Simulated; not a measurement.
# Li2N: results and run times by method

Li2N has 3 atoms, and is taken here with a charge of +1 and with spin multiplicity 1. A run at the CCSD(T)/def2-TZVPP level (69 basis functions) finished in 0.80 s, on 4 threads of an Arm Neoverse V2, building on an earlier run.

Neighbour distances: Li–N 1.75 Å. Single points, run with an electronic-structure code. Hardware for each run: 4 threads of an Arm Neoverse V2.

| Method | Basis | Energy (hartree) | Correlation energy (hartree) | HOMO–LUMO gap (eV) | Wall time | Notes |
| --- | --- | --- | --- | --- | --- | --- |
| PBE-D4 | def2-TZVP (59 functions) | −69.34535 | – | – | 0.65 s | no search from other starts; started from an earlier run |
| r²SCAN-D4 | def2-TZVP (59 functions) | −69.41561 | – | – | 2.7 s | no search from other starts; started from an earlier run |
| PBE0-D4 | def2-TZVP (59 functions) | −69.35895 | – | 2.33 | 3.5 s |  |
| CCSD(T) | def2-TZVPP (69 functions) | −69.34480 | −0.26152 | – | 0.80 s | 1 frozen orbital; no search from other starts; started from an earlier run |

No ratio to PBE-D4/def2-TZVP is drawn for r²SCAN-D4/def2-TZVP, PBE0-D4/def2-TZVP or CCSD(T)/def2-TZVPP, because of different settings or a start from an earlier run.

The CCSD(T)/def2-TZVPP run was launched with `dft run in.yaml --threads 4 --pin off --events-out ev --progress --plain --max-ram 3916MiB`.

Each time is the wall time of a single run on a shared host, where other jobs can slow it. The times of the program are those of a development build of December 2026. Unless noted, its times include a search for a lower state from other starts. Results belong to these settings; their convergence is not shown here.
